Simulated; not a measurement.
# Si2NH5F: results and run times by method

Si2NH5F (SMILES F[SiH2][NH2+][SiH]) has 9 atoms, and is taken here with a charge of +1 and with spin multiplicity 1. A run at the r²SCAN-D4/def2-SVP level (89 basis functions) took 2.5 s, on 1 thread of an Intel Xeon Platinum 8259CL (Cascade Lake). Every run below took under ten seconds.

Neighbour distances: Si–F 1.59 Å, Si–N 1.86 to 1.94 Å, Si–H 1.44 to 1.49 Å, N–H 1.02 Å. Single points, computed with an electronic-structure code. Hardware for each run: 1 thread of an Intel Xeon Platinum 8259CL (Cascade Lake).
- r²SCAN-D4 (def2-SVP, 89 functions; no search from other starts): 2.5 s; energy −735.91332 hartree, HOMO–LUMO gap 2.56 eV
- HF (STO-3G, 33 functions): 0.28 s; energy −725.76809 hartree

No ratio is drawn from the two times, since the runs differ in settings.

The r²SCAN-D4/def2-SVP run was launched with `dft run input.yaml --threads 1 --pin off --max-ram 2610MiB --events-out events.jsonl --progress --plain --runs-dir runs`.

Each time is the wall time of a single run on a shared host, where other jobs can slow it. The program was a development build of December 2026, and later builds may differ in speed. Unless noted, its times include a search for a lower state from other starts. The results hold for the settings shown, and need not be converged.
